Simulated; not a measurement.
# How long does r²SCAN take for CH2BClFNa?

CH2BClFNa has 7 atoms, and is taken here as neutral and with spin multiplicity 1. A run at the r²SCAN-D4/def2-SVP level (85 basis functions) finished in 6.3 s, on 1 thread of an AMD EPYC (Zen 3).

Neighbour distances include: Na–Cl 2.37 Å, B–Cl 1.81 Å, Na–F 1.91 Å, Na–C 2.42 Å. Single points, run with an electronic-structure code. Each one ran with 1 thread of an AMD EPYC (Zen 3).

| Method | Basis | Energy (hartree) | Wall time | Notes |
| --- | --- | --- | --- | --- |
| r²SCAN-D4 | def2-SVP (85 functions) | −786.06441 | 6.3 s | no search from other starts |
| HF | STO-3G (35 functions) | −775.50554 | 0.60 s |  |

No ratio is drawn from the two times, since the runs differ in settings.

The r²SCAN-D4/def2-SVP run was launched with `dft run input.yaml --threads 1 --pin off --max-ram 2610MiB --events-out events.jsonl --progress --plain --runs-dir runs`.

Each time is the wall time of a single run on a host shared with other jobs, which makes it rough. The times of the program are those of a development build of December 2026. Unless noted, its times include a search for a lower state from other starts. The results hold for the settings shown, and need not be converged.
